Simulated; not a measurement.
# The cost of calculations on C20H14N4

C20H14N4 (SMILES c1ccc(-c2ccc(-c3ccc(-c4cccnc4)nc3)nc2)nc1) has 38 atoms, and is taken here as neutral and with spin multiplicity 3, which need not be its ground state. A run at the PBE0-D4/def2-TZVP level (828 basis functions) took 23 s, on one NVIDIA H100 GPU and 2 threads of an AMD EPYC 7R13 (Zen 3). Every run below took under a minute.

Neighbour distances: C–N 1.33 to 1.35 Å, C–C 1.39 to 1.48 Å, C–H 1.10 to 1.11 Å. Single points, computed with an electronic-structure code. Settings: def2-TZVP (828 functions); unrestricted; no search from other starts; density fitting. Each run used one NVIDIA H100 GPU and 2 threads of an AMD EPYC 7R13 (Zen 3).
- PBE-D4 (started from an earlier run): 18 s; energy −988.66171 hartree
- PBE0-D4: 23 s; energy −988.69582 hartree

No cost ratio is given, since the runs differ in settings. A busy host probably lengthened the runs of PBE-D4 and PBE0-D4.

The PBE0-D4 run was launched with `dft run in.yaml --threads 2 --pin off --events-out ev --progress --plain --max-ram 32768MiB --backend cuda --devices 0, --max-vram 18GiB`.

Times are wall-clock times, each measured once on a shared host, where other jobs can slow it. Other jobs may have used the GPU too. The program was a development build of December 2026, and later builds may differ in speed. Results belong to these settings; their convergence is not shown here.
